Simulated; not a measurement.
# The cost of calculations on CH3AlBrGa

CH3AlBrGa (SMILES [AlH2][CH-][Ga+][Br]) has 7 atoms, and is taken here as neutral and with spin multiplicity 3, which need not be its ground state. A run at the r²SCAN-D4/def2-SVP level (111 basis functions) took 3.9 s, on 2 threads of an Intel Xeon at 2.7 GHz. Every run below took under a minute.

Neighbour distances include: Ga–Br 2.40 Å, Ga–C 2.20 Å, Al–C 1.96 Å, Al–H 1.55 Å. Single points, run with an electronic-structure code. Settings: unrestricted. Hardware for each run: 2 threads of an Intel Xeon at 2.7 GHz.
- r²SCAN-D4 (def2-SVP, 111 functions; no search from other starts): 3.9 s; energy −4780.56914 hartree
- HF (STO-3G, 53 functions): 13 s; energy −4723.80555 hartree

No cost ratio is given, since the runs differ in settings. ⟨S²⟩ of the unrestricted determinant reaches 2.31, against 2.00 for a pure spin state.

The r²SCAN-D4/def2-SVP run was launched with `dft run input.yaml --threads 2 --pin off --max-ram 4350MiB --events-out events.jsonl --progress --plain --runs-dir runs`.

Times are wall-clock times, each measured once on a shared host, where other jobs can slow it. The times of the program are those of a development build of December 2026. Unless noted, its times include a search for a lower state from other starts. The results hold for the settings shown, and need not be converged.
